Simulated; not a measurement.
# CH3BCl: results and run times by method

CH3BCl has 6 atoms, and is taken here as neutral and with spin multiplicity 2. A run at the CCSD(T)/def2-TZVPP level (146 basis functions) needed 75 s, on 2 threads of an Arm Neoverse N1. Every run below took under five minutes.

Neighbour distances include: C–Cl 1.84 Å, B–Cl 2.12 Å, B–C 1.54 Å, C–H 1.09 Å. Single points, computed with an electronic-structure code. Settings: def2-TZVPP (146 functions); unrestricted. Each run used 2 threads of an Arm Neoverse N1.
- PBE-D4: 3.5 s; energy −524.61564 hartree
- r²SCAN-D4: 8.0 s; energy −524.82914 hartree
- B3LYP-D4: 4.6 s; energy −524.92533 hartree
- PBE0-D4: 4.9 s; energy −524.66498 hartree
- ωB97M-V: 16 s; energy −524.83342 hartree
- CCSD(T) (7 frozen orbitals): 75 s; energy −524.24805 hartree, correlation energy −0.50121 hartree

No ratio to PBE-D4 is drawn for the higher levels, because of different settings or searches for a lower state.

The CCSD(T) run was launched with `dft run in.yaml --threads 2 --pin off --events-out ev --progress --plain --max-ram 4352MiB`.

Each time is the wall time of a single run on a host shared with other jobs, which makes it rough. The program was a development build of December 2026, and later builds may differ in speed. Unless noted, its times include a search for a lower state from other starts. Results belong to these settings; their convergence is not shown here.
